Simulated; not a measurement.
AlSiH3SO at 6 levels of theory: results, times and hardware

AlSiH3SO has 7 atoms, and is taken here as neutral and with spin multiplicity 1. A run at the CCSD(T)/def2-TZVPP level (199 basis functions) finished in 53 s, on 2 threads of an Arm Neoverse V2.

Neighbour distances include: Si–S 2.40 Å, Al–S 2.36 Å, Al–Si 2.34 Å, Si–O 1.95 Å. Single points, computed with an electronic-structure code. Settings: def2-TZVPP (199 functions). Hardware for each run: 2 threads of an Arm Neoverse V2.

Method     Energy (hartree)  Correlation energy (hartree)  HOMO–LUMO gap (eV)  Wall time  Notes
PBE-D4     −1006.71282       –                             –                   2.6 s
r²SCAN-D4  −1007.12063       –                             –                   6.0 s
B3LYP-D4   −1007.30669       –                             –                   3.5 s
PBE0-D4    −1006.78772       –                             4.41                3.9 s
ωB97M-V    −1007.15670       –                             –                   12 s
CCSD(T)    −1005.74837       −0.67843                      –                   53 s       16 frozen orbitals

With matching settings and hardware, r²SCAN-D4 took about 2.3 times as long as PBE-D4, ωB97M-V about 4.7 times and CCSD(T) about 21 times.

The CCSD(T) run was launched with:
    dft run in.yaml --threads 2 --pin off --events-out ev --progress --plain --max-ram 4352MiB

Each time is the wall time of a single run on a shared host, where other jobs can slow it. The program was a development build of December 2026, and later builds may differ in speed. Unless noted, its times include a search for a lower state from other starts. Results belong to these settings; their convergence is not shown here.
